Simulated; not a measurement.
# Timings for C4H9GeNSi: r²SCAN and PBE0

C4H9GeNSi (SMILES C=N[SiH]1C=C[CH2][GeH2]1) has 16 atoms, and is taken here as neutral and with spin multiplicity 3, which need not be its ground state. A run at the PBE0/def2-SVPD level (234 basis functions) needed 15 s, on 4 threads of an Arm Neoverse V2.

Neighbour distances include: Ge–Si 2.40 Å, Ge–C 2.01 Å, Si–N 1.78 Å, Si–C 1.88 Å. Single point, run with an electronic-structure code. Settings: def2-SVPD (234 functions); unrestricted. PBE0 took 15 s on 4 threads of an Arm Neoverse V2. Result: energy −2577.81330 hartree.

Another geometry was used too. Neighbour distances include: Ge–Si 2.34 Å, Ge–C 2.00 Å, Si–N 1.73 Å, Si–C 1.88 Å. Single point, computed with an electronic-structure code. Settings: def2-SVP (165 functions); unrestricted; no search from other starts. r²SCAN-D4 took 6.6 s on 4 threads of an Arm Neoverse V2. Result: energy −2578.27607 hartree.

The PBE0/def2-SVPD run was launched with `dft run input.yaml --threads 4 --pin off --max-ram 7830MiB --events-out events.jsonl --progress --plain --runs-dir runs`.

Each time is the wall time of a single run on a shared host, where other jobs can slow it. The times of the program are those of a development build of December 2026. Unless noted, its times include a search for a lower state from other starts. Results belong to these settings; their convergence is not shown here.
